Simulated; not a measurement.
# What r²SCAN and HSE06 cost for Li64O31F

The system is a supercell of composition Li64O31F with a charge of +1 per cell. A run at the HSE06 level (96 atoms, 1×1×1 shifted k mesh) needed 12 s, on one NVIDIA GB200 GPU and 8 threads of an Arm Neoverse V2. Every run below took under a minute.

Cell: 96 atoms, edges of 9.160 Å, angles of 90°, 8.01 Å³ per atom. Single points with forces, populations and analysis of states, run with an electronic-structure code. Settings: a 1×1×1 shifted k mesh; no spin polarisation; symmetry off. Each one ran with one NVIDIA GB200 GPU and 8 threads of an Arm Neoverse V2.
- r²SCAN (plane waves to 500 eV with PAW): 3.1 s; gap 6.02 eV, largest force 0.010 eV/Å
- HSE06 (plane waves to 420 eV with PAW): 12 s; gap 6.99 eV, largest force 0.049 eV/Å

No ratio is drawn from the two times, since the runs differ in settings.

The HSE06 run was launched with `dft run in.yaml --threads 8 --pin off --max-ram 118750MiB --runs-dir r --events-out ev --progress --plain --backend cuda --devices 0, --max-vram 170GiB`.

Times are wall-clock times, each measured once on a shared host, where other jobs can slow it. Other jobs may have used the GPU too. The program was a development build of December 2026, and later builds may differ in speed. Gaps lie between the cell's highest filled and lowest empty level on the k mesh. Results belong to these settings; their convergence is not shown here.
